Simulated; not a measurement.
# Timings for Si4: PBE, PBE0 and more

Si4 has 4 atoms, and is taken here with a charge of −4 and with spin multiplicity 3, which need not be its ground state. A run at the PBE0-D4/def2-TZVPD level (172 basis functions) finished in 81 s, on 4 threads of an Intel Xeon at 2.5 GHz. Every run below took under five minutes.

Neighbour distances: Si–Si 2.45 Å. Single points, run with an electronic-structure code. Settings: def2-TZVPD (172 functions); unrestricted; no search from other starts. Each one ran with 4 threads of an Intel Xeon at 2.5 GHz.
- PBE-D4 (started from an earlier run): 50 s; energy −1156.72275 hartree
- r²SCAN-D4 (started from an earlier run): 83 s; energy −1157.17764 hartree
- PBE0-D4: 81 s; energy −1156.80296 hartree

No ratio to PBE-D4 is drawn for r²SCAN-D4 or PBE0-D4, because of different settings or a start from an earlier run. The highest filled level lies above zero in at least one run, where the extra charge is then held only by the finite basis.

The PBE0-D4 run was launched with `dft run in.yaml --threads 4 --pin off --events-out ev --progress --plain --max-ram 3916MiB`.

Each time is the wall time of a single run on a shared host, where other jobs can slow it. The program was a development build of December 2026, and later builds may differ in speed. Results belong to these settings; their convergence is not shown here.
